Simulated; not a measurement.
# What HF and r²SCAN cost for SnSi2NH

SnSi2NH has 5 atoms, and is taken here as neutral and with spin multiplicity 1. A run at the r²SCAN-D4/def2-SVP level (81 basis functions) needed 0.85 s, on 2 threads of an Intel Xeon 6975P-C (Granite Rapids). Every run below took under ten seconds.

Neighbour distances include: Sn–Si 2.53 to 3.11 Å, Sn–N 2.13 Å, Si–Si 2.32 Å, Si–N 1.72 Å. Single points, run with an electronic-structure code. Hardware for each run: 2 threads of an Intel Xeon 6975P-C (Granite Rapids).

| Method | Basis | Energy (hartree) | HOMO–LUMO gap (eV) | Wall time | Notes |
| --- | --- | --- | --- | --- | --- |
| r²SCAN-D4 | def2-SVP (81 functions) | −848.36790 | 1.35 | 0.85 s | no search from other starts; core potential |
| HF | STO-3G (51 functions) | −6588.72140 | – | 0.50 s |  |

No cost ratio is given, since the runs differ in settings.

The r²SCAN-D4/def2-SVP run was launched with `dft run input.yaml --threads 2 --pin off --max-ram 4350MiB --events-out events.jsonl --progress --plain --runs-dir runs`.

Times are wall-clock times, each measured once on a host shared with other jobs, which makes it rough. The program was a development build of December 2026, and later builds may differ in speed. Unless noted, its times include a search for a lower state from other starts. The results hold for the settings shown, and need not be converged.
